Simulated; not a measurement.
# Timings for COSe: HF, MP2 and more

COSe has 3 atoms, and is taken here with a charge of −1 and with spin multiplicity 2. A run at the MP2/x2c-QZVPall level (197 basis functions) needed 85 s, on 1 thread of an Arm Neoverse V1. Every run below took under five minutes.

Neighbour distances: C–Se 1.71 Å, C–O 1.15 Å. Single points, computed with an electronic-structure code. Settings: unrestricted. Hardware for each run: 1 thread of an Arm Neoverse V1.
- HF (6-31G*, 65 functions): 1.3 s; energy −2512.21937 hartree
- MP2 (x2c-QZVPall, 197 functions; 11 frozen orbitals): 85 s; energy −2541.78031 hartree, correlation energy −0.79347 hartree

No ratio is drawn from the two times, since the runs differ in settings.

Neighbour distances: C–Se 1.71 Å, C–O 1.15 Å. Single point, run with an electronic-structure code. Settings: def2-TZVPD (134 functions); unrestricted; no search from other starts. PBE0 took 21 s on 1 thread of an Arm Neoverse N1. Result: energy −2514.50661 hartree.

The MP2/x2c-QZVPall run was launched with `dft run run.yaml --threads 1 --pin off --max-ram 3480MiB --events-out events.jsonl --progress --plain --runs-dir runs`.

Each time is the wall time of a single run on a shared host, where other jobs can slow it. The times of the program are those of a development build of December 2026. Unless noted, its times include a search for a lower state from other starts. Results belong to these settings; their convergence is not shown here.
